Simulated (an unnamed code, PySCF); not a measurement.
# C2H7NSi: results and run times by method

C2H7NSi (SMILES CC=N[SiH3]) has 11 atoms, and is taken here as neutral and with spin multiplicity 1. A run at the CCSD(T)/def2-TZVPP level (233 basis functions) took 3.3 min in the unnamed code, on 2 threads of an Intel Xeon at 2.8 GHz.

Neighbour distances include: Si–N 1.73 Å, C–N 1.26 Å, C–C 1.50 Å, Si–H 1.48 to 1.50 Å. Single points, run with the unnamed code. Hardware for each run: 2 threads of an Intel Xeon at 2.8 GHz.

| Method | Basis | Energy (hartree) | Correlation energy (hartree) | HOMO–LUMO gap (eV) | Dipole (D) | Wall time | Notes |
| --- | --- | --- | --- | --- | --- | --- | --- |
| BLYP-D4 | def2-TZVPP (233 functions) | −424.67217 | – | 3.86 | – | 2.6 s |  |
| revPBE-D4 | def2-TZVPP (233 functions) | −424.64078 | – | 3.85 | – | 2.4 s |  |
| B97M-V | def2-TZVPP (233 functions) | −424.63860 | – | 4.55 | – | 9.0 s |  |
| r²SCAN-D4 | def2-TZVPP (233 functions) | −424.61107 | – | 4.30 | 2.21 | 5.5 s | also forces |
| HSE06-D4 | def2-TZVPP (233 functions) | −424.42122 | – | 5.50 | – | 3.3 s |  |
| PBE0-D4 | def2-TZVPP (233 functions) | −424.43623 | – | 6.28 | – | 3.1 s |  |
| r²SCANh-D4 | def2-TZVPP (233 functions) | −424.60306 | – | 5.22 | – | 4.5 s |  |
| B2PLYP | def2-TZVPP (233 functions) | −424.47939 | – | – | – | 6.0 s | 8 frozen orbitals |
| MP2 | def2-QZVPP (451 functions) | −423.97544 | −0.70726 | – | – | 23 s | 8 frozen orbitals |
| RPA@PBE | def2-TZVPP (233 functions) | −424.34198 | −1.13946 | – | – | 5.5 s | 8 frozen orbitals |
| CCSD(T) | def2-TZVPP (233 functions) | −423.98873 | −0.73619 | – | – | 3.3 min | 8 frozen orbitals |

With matching settings and hardware, B2PLYP/def2-TZVPP took about 2.3 times as long as BLYP-D4/def2-TZVPP, RPA@PBE/def2-TZVPP about 2.1 times and CCSD(T)/def2-TZVPP about 75 times. No ratio to BLYP-D4/def2-TZVPP is drawn for r²SCAN-D4/def2-TZVPP or MP2/def2-QZVPP, since the runs differ in settings.

Another geometry was used too. Neighbour distances include: Si–N 1.72 Å, C–N 1.25 Å, C–C 1.49 Å, Si–H 1.46 to 1.47 Å. TDDFT calculations with polarisability, run with PySCF 2.14.0 (with in-house routines). Settings: def2-SVPD (140 functions); density fitting. Each run used 1 thread of an Intel Xeon at 2.7 GHz.

| Method | Lowest singlet excitation (eV) | HOMO–LUMO gap (eV) | Notes |
| --- | --- | --- | --- |
| BLYP | 4.05 | 3.87 | 3 singlets |
| PBE0 | 4.37 | 6.41 | 3 singlets; continuum solvent, acetonitrile |

The CCSD(T)/def2-TZVPP run was launched with `dft run in.yaml --threads 2 --pin off --events-out ev --progress --plain --max-ram 4352MiB`.

Each time is the wall time of a single run on a shared host, where other jobs can slow it. The times of the unnamed code are those of a development build of December 2026. Unless noted, its times include a search for a lower state from other starts. The results hold for the settings shown, and need not be converged.
